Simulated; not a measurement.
# GaH4OCl: results and run times by method

GaH4OCl has 7 atoms, and is taken here as neutral and with spin multiplicity 1. A geometry optimisation at the r²SCANh/def2-SVP level (84 basis functions) finished in 25 s, on 2 threads of an Arm Neoverse V2.

Neighbour distances at the start include: Ga–Cl 2.21 Å, Ga–O 1.76 Å, Ga–H 1.53 Å, O–H 0.96 Å. No bond of normal length joins GaH2OCl and H2, which come within 2.50 Å. Geometry optimisation, computed with an electronic-structure code. Settings: def2-SVP (84 functions). r²SCANh took 25 s on 2 threads of an Arm Neoverse V2. Result: energy −2462.18911 hartree, dipole 0.75 D.

Neighbour distances at the start include: Ga–Cl 2.17 Å, Ga–O 1.80 Å, Ga–H 1.55 Å, O–H 0.98 Å. No bond of normal length joins GaH2OCl and H2, which come within 2.22 Å. Geometry optimisation, computed with an electronic-structure code. Settings: def2-SVP (84 functions). PBE took 11 s on 2 threads of an Arm Neoverse V1. Result: energy −2461.70773 hartree, dipole 0.49 D.

The r²SCANh run was launched with `dft run input.yaml --threads 2 --pin off --max-ram 3072MiB --backend cpu --events-out ev --progress --plain --runs-dir out`.

Each time is the wall time of a single run on a shared host, where other jobs can slow it. The times of the program are those of a development build of December 2026. Unless noted, its times include a search for a lower state from other starts. The results hold for the settings shown, and need not be converged.
